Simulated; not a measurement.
# What HF and r²SCAN cost for CH3NNaSe

CH3NNaSe (SMILES C=[NH+][Na-][Se-]) has 7 atoms, and is taken here with a charge of −1 and with spin multiplicity 1. A run at the r²SCAN-D4/def2-SVPD level (123 basis functions) took 3.6 s, on 2 threads of an Arm Neoverse V1.

Neighbour distances include: Na–Se 2.43 Å, Na–N 2.84 Å, C–N 1.25 Å, N–H 1.02 Å. Single points, run with an electronic-structure code. Hardware for each run: 2 threads of an Arm Neoverse V1.

| Method | Basis | Energy (hartree) | Wall time | Notes |
| --- | --- | --- | --- | --- |
| r²SCAN-D4 | def2-SVPD (123 functions) | −2658.03358 | 3.6 s | no search from other starts |
| HF | STO-3G (40 functions) | −2625.99755 | 0.20 s |  |

No cost ratio is given, since the runs differ in settings.

The r²SCAN-D4/def2-SVPD run was launched with `dft run input.yaml --threads 2 --pin off --max-ram 4350MiB --events-out events.jsonl --progress --plain --runs-dir runs`.

Each time is the wall time of a single run on a host shared with other jobs, which makes it rough. The program was a development build of December 2026, and later builds may differ in speed. Unless noted, its times include a search for a lower state from other starts. Results belong to these settings; their convergence is not shown here.
